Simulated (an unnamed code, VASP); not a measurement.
What r²SCAN cost for Ga2BiAs3

The system is a crystal of composition Ga2BiAs3. A relaxation of cell and atoms at the r²SCAN+rVV10 level (6 atoms, 12×12×4 k mesh) needed 88 s in the unnamed code, on 2 threads of an AMD EPYC 7R13 (Zen 3).

Starting cell: 6 atoms, space group P-3m1, edges of 3.920, 3.920 and 9.462 Å, angles of 90°, 90° and 120°, 20.99 Å³ per atom. Relaxation of cell and atoms, computed with the unnamed code. Settings: plane waves to 500 eV with PAW; a 12×12×4 k mesh; no spin polarisation. r²SCAN+rVV10 took 88 s on 2 threads of an AMD EPYC 7R13 (Zen 3). Result: relaxed volume 21.09 Å³/atom, no gap.

Starting cell: 6 atoms, space group P-3m1, edges of 4.033, 4.033 and 10.007 Å, angles of 90°, 90° and 120°, 23.49 Å³ per atom. Relaxation of cell and atoms, run with VASP 6.6.1. Settings: plane waves to 500 eV with PAW (As, Bi_d, Ga_d); a 6×6×2 k mesh; no spin polarisation; PBEsol. Result: relaxed volume 21.03 Å³/atom, no gap.

The r²SCAN+rVV10 run was launched with:
    dft run input.yaml --threads 2 --pin off --max-ram 20275MiB --backend cpu --events-out ev --progress --plain --runs-dir out

Times are wall-clock times, each measured once on a shared host, where other jobs can slow it. The times of the unnamed code are those of a development build of December 2026. The results hold for the settings shown, and need not be converged.
